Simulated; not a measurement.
# How long does CCSD(T) take for C3H4BrGeNO?

C3H4BrGeNO (SMILES [GeH3][c]1ncc(Br)o1) has 11 atoms, and is taken here as neutral and with spin multiplicity 1. A run at the CCSD(T)/def2-SVP level (154 basis functions) finished in 80 s, on 2 threads of an Intel Xeon at 2.7 GHz. Every run below took under five minutes.

Neighbour distances include: C–Br 1.86 Å, Ge–C 1.96 Å, C–O 1.36 to 1.38 Å, C–N 1.31 to 1.38 Å. Single points, computed with an electronic-structure code. Hardware for each run: 2 threads of an Intel Xeon at 2.7 GHz.

| Method | Basis | Energy (hartree) | Correlation energy (hartree) | Wall time | Notes |
| --- | --- | --- | --- | --- | --- |
| MP2 | def2-TZVPP (307 functions) | −4894.50783 | −1.43522 | 22 s | 23 frozen orbitals |
| CCSD(T) | def2-SVP (154 functions) | −4893.46877 | −1.26030 | 80 s | 23 frozen orbitals |

No ratio is drawn from the two times, since the runs differ in settings.

Another geometry was used too. Neighbour distances include: C–Br 1.86 Å, Ge–C 1.93 Å, C–O 1.35 Å, C–N 1.30 to 1.36 Å. Single point, computed with an electronic-structure code. Settings: def2-SVP (154 functions); no search from other starts. r²SCAN-D4 took 3.6 s on 2 threads of an Intel Xeon at 2.7 GHz. Result: energy −4896.92205 hartree, HOMO–LUMO gap 4.76 eV.

The CCSD(T)/def2-SVP run was launched with `dft run input.yaml --threads 2 --pin off --max-ram 5220MiB --events-out events.jsonl --progress --plain --runs-dir runs`.

Times are wall-clock times, each measured once on a shared host, where other jobs can slow it. The program was a development build of December 2026, and later builds may differ in speed. Unless noted, its times include a search for a lower state from other starts. Results belong to these settings; their convergence is not shown here.
